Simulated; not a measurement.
What r²SCAN and PBE0 cost for Al2H4Br2

Al2H4Br2 has 8 atoms, and is taken here as neutral and with spin multiplicity 3, which need not be its ground state. A run at the PBE0/def2-TZVPD level (236 basis functions) needed 95 s, on 2 threads of an Intel Xeon 6975P-C (Granite Rapids). Every run below took under five minutes.

Neighbour distances: Al–Br 2.24 Å, Al–Al 2.59 Å, Al–H 1.58 to 1.76 Å. Single point, computed with an electronic-structure code. Settings: def2-TZVPD (236 functions); unrestricted. PBE0 took 95 s on 2 threads of an Intel Xeon 6975P-C (Granite Rapids). Result: energy −5634.67982 hartree.

Another geometry was used too. Neighbour distances: Al–Br 2.23 Å, Al–Al 2.67 Å, Al–H 1.54 to 1.85 Å. Single point, run with an electronic-structure code. Settings: def2-SVP (120 functions); unrestricted; no search from other starts. r²SCAN-D4 took 5.4 s on 2 threads of an Intel Xeon 6975P-C (Granite Rapids). Result: energy −5634.65485 hartree.

The PBE0/def2-TZVPD run was launched with:
    dft run input.yaml --threads 2 --pin off --max-ram 5220MiB --events-out events.jsonl --progress --plain --runs-dir runs

Each time is the wall time of a single run on a host shared with other jobs, which makes it rough. The program was a development build of December 2026, and later builds may differ in speed. Unless noted, its times include a search for a lower state from other starts. Results belong to these settings; their convergence is not shown here.
